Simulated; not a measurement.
# What HF and r²SCAN cost for GeH2O2

GeH2O2 (SMILES O.[O+]#[Ge-]) has 5 atoms, and is taken here as neutral and with spin multiplicity 1. A run at the r²SCAN-D4/def2-SVP level (70 basis functions) needed 1.6 s, on 2 threads of an AMD EPYC (Zen 3). Every run below took under ten seconds.

Neighbour distances: Ge–O 1.59 Å, O–H 0.96 Å. No bond of normal length joins GeO and H2O, which come within 2.52 Å. Single points, computed with an electronic-structure code. Each one ran with 2 threads of an AMD EPYC (Zen 3).
- r²SCAN-D4 (def2-SVP, 70 functions; no search from other starts): 1.6 s; energy −2228.19276 hartree
- HF (STO-3G, 30 functions): 0.31 s; energy −2200.52241 hartree

No ratio is drawn from the two times, since the runs differ in settings.

The r²SCAN-D4/def2-SVP run was launched with `dft run input.yaml --threads 2 --pin off --max-ram 4350MiB --events-out events.jsonl --progress --plain --runs-dir runs`.

Times are wall-clock times, each measured once on a host shared with other jobs, which makes it rough. The times of the program are those of a development build of December 2026. Unless noted, its times include a search for a lower state from other starts. Results belong to these settings; their convergence is not shown here.
